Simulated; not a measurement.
# How long does r²SCAN take for AlSi2H3F2?

AlSi2H3F2 (SMILES [F][AlH-]([F])[Si+]=[SiH2]) has 8 atoms, and is taken here as neutral and with spin multiplicity 1. A run at the r²SCAN-D4/def2-SVP level (97 basis functions) took 2.3 s, on 1 thread of an Intel Xeon 6975P-C (Granite Rapids). Every run below took under ten seconds.

Neighbour distances include: Si–Si 2.22 Å, Al–Si 2.48 Å, Al–F 1.66 to 1.67 Å, Si–H 1.47 to 1.48 Å. Single points, run with an electronic-structure code. Each run used 1 thread of an Intel Xeon 6975P-C (Granite Rapids).
- r²SCAN-D4 (def2-SVP, 97 functions; no search from other starts): 2.3 s; energy −1022.35055 hartree, HOMO–LUMO gap 1.04 eV
- HF (STO-3G, 40 functions): 0.24 s; energy −1007.94563 hartree

No cost ratio is given, since the runs differ in settings.

The r²SCAN-D4/def2-SVP run was launched with `dft run input.yaml --threads 1 --pin off --max-ram 2610MiB --events-out events.jsonl --progress --plain --runs-dir runs`.

Each time is the wall time of a single run on a shared host, where other jobs can slow it. The times of the program are those of a development build of December 2026. Unless noted, its times include a search for a lower state from other starts. Results belong to these settings; their convergence is not shown here.
